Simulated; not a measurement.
# CH5AlOSi: results and run times by method

CH5AlOSi has 9 atoms, and is taken here as neutral and with spin multiplicity 1. A run at the r²SCAN-D4/def2-SVP level (89 basis functions) needed 1.6 s, on 2 threads of an Arm Neoverse V1. Every run below took under ten seconds.

Neighbour distances include: Al–Si 2.59 Å, Al–O 1.66 Å, Si–C 1.80 Å, Al–C 2.26 Å. Single points, computed with an electronic-structure code. Each run used 2 threads of an Arm Neoverse V1.

| Method | Basis | Energy (hartree) | Wall time | Notes |
| --- | --- | --- | --- | --- |
| r²SCAN-D4 | def2-SVP (89 functions) | −647.84209 | 1.6 s | no search from other starts |
| HF | STO-3G (33 functions) | −638.64009 | 0.12 s |  |

No ratio is drawn from the two times, since the runs differ in settings.

The r²SCAN-D4/def2-SVP run was launched with `dft run input.yaml --threads 2 --pin off --max-ram 4350MiB --events-out events.jsonl --progress --plain --runs-dir runs`.

Each time is the wall time of a single run on a host shared with other jobs, which makes it rough. The program was a development build of December 2026, and later builds may differ in speed. Unless noted, its times include a search for a lower state from other starts. The results hold for the settings shown, and need not be converged.
